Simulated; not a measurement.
What r²SCAN and CCSD(T) cost for C3H3ClN2O

C3H3ClN2O (SMILES On1ccnc1Cl) has 10 atoms, and is taken here as neutral and with spin multiplicity 1. A run at the CCSD(T)/def2-SVP level (117 basis functions) needed 25 s, on 2 threads of an Arm Neoverse V2.

Neighbour distances include: C–Cl 1.71 Å, N–O 1.35 Å, C–N 1.30 to 1.37 Å, C–C 1.38 Å. Single points, computed with an electronic-structure code. Each one ran with 2 threads of an Arm Neoverse V2.

Method   Basis                       Energy (hartree)  Correlation energy (hartree)  Wall time  Notes
MP2      def2-TZVPP (270 functions)  −759.94443        −1.29974                      11 s       11 frozen orbitals
CCSD(T)  def2-SVP (117 functions)    −759.24264        −1.10455                      25 s       11 frozen orbitals

No ratio is drawn from the two times, since the runs differ in settings.

Another geometry was used too. Neighbour distances include: C–Cl 1.70 Å, N–O 1.37 Å, C–N 1.30 to 1.36 Å, C–C 1.37 Å. Single point, run with an electronic-structure code. Settings: def2-SVP (117 functions); no search from other starts. r²SCAN-D4 took 2.9 s on 2 threads of an Arm Neoverse V2. Result: energy −760.41804 hartree, HOMO–LUMO gap 5.67 eV.

The CCSD(T)/def2-SVP run was launched with:
    dft run input.yaml --threads 2 --pin off --max-ram 5220MiB --events-out events.jsonl --progress --plain --runs-dir runs

Each time is the wall time of a single run on a host shared with other jobs, which makes it rough. The program was a development build of December 2026, and later builds may differ in speed. Unless noted, its times include a search for a lower state from other starts. Results belong to these settings; their convergence is not shown here.
